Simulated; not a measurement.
# LiLa2SbO6: results and run times by method

The system is a crystal of composition LiLa2SbO6. A run at the HSE06 level (20 atoms, 4×2×2 k mesh) took 5.2 min, on 6 threads of an AMD EPYC 7R43 (Zen 3).

Cell: 20 atoms, space group P2_1/c, edges of 5.625, 5.753 and 9.732 Å, angles of 90°, 125° and 90°, 12.90 Å³ per atom. Single points with forces, stress, DOS, Bader charges, populations and fields on a grid, computed with an electronic-structure code. Settings: no spin polarisation. Each one ran with 6 threads of an AMD EPYC 7R43 (Zen 3).

| Method | Basis | k mesh | Gap (eV) | Pressure (GPa) | Largest force (eV/Å) | Wall time | Notes |
| --- | --- | --- | --- | --- | --- | --- | --- |
| r²SCAN | PAW (an earlier set), 500 eV | 4×4×4 | 4.94 | −0.1 | 0.024 | 72 s | also bands on a path |
| HSE06 | PAW (an earlier set), 420 eV | 4×2×2 | 6.01 | −1.4 | 0.201 | 5.2 min | also bands on a path |
| PBE0 | PAW (an earlier set), 420 eV | 4×2×2 | 6.76 | −1.4 | 0.196 | 2.8 min |  |

No ratio to r²SCAN is drawn for HSE06 or PBE0, since the runs differ in settings.

Starting cell: 20 atoms, space group P2_1/c, edges of 5.623, 5.720 and 9.736 Å, angles of 90°, 125.1° and 90°, 12.81 Å³ per atom. Relaxation of cell and atoms, run with an electronic-structure code. Settings: plane waves to 500 eV with PAW (an earlier set); a 2×2×2 k mesh; no spin polarisation. r²SCAN took 43 s on 6 threads of an AMD EPYC 7R43 (Zen 3). Result: relaxed volume 12.90 Å³/atom, gap 4.94 eV.

The HSE06 run was launched with `dft run input.yaml --threads 6 --pin off --max-ram 14336MiB --backend cpu --events-out ev --progress --plain --runs-dir out`.

Times are wall-clock times, each measured once on a shared host, where other jobs can slow it. The program was a development build of December 2026, and later builds may differ in speed. Gaps are read on the k mesh, which can miss the band edges. Results belong to these settings; their convergence is not shown here.
